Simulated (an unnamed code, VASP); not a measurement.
# How long does r²SCAN take for Na3GaAs2?

The system is a crystal of composition Na3GaAs2. A relaxation of cell and atoms at the r²SCAN+rVV10 level (6 atoms, 6×6×4 k mesh) needed 76 s in the unnamed code, on 2 threads of an Arm Neoverse V2.

Starting cell: 6 atoms, space group P4/mmm, edges of 3.849, 3.849 and 9.272 Å, angles of 90°, 22.89 Å³ per atom. Relaxation of cell and atoms, run with the unnamed code. Settings: plane waves to 500 eV with PAW; a 6×6×4 k mesh; no spin polarisation. r²SCAN+rVV10 took 76 s on 2 threads of an Arm Neoverse V2. Result: relaxed volume 22.56 Å³/atom, no gap.

The cell is the same as at the start above. Single point with forces and stress, run with VASP 6.6.1. Settings: plane waves to 500 eV with PAW (As, Ga_d, Na_pv); a 6×6×2 k mesh; no spin polarisation; PBEsol. Result: no gap, pressure 0.1 GPa, largest force 0.068 eV/Å.

The r²SCAN+rVV10 run was launched with `dft run input.yaml --threads 2 --pin off --max-ram 2211MiB --backend cpu --events-out ev --progress --plain --runs-dir out`.

Each time is the wall time of a single run on a host shared with other jobs, which makes it rough. The unnamed code was a development build of December 2026, and later builds may differ in speed. The results hold for the settings shown, and need not be converged.
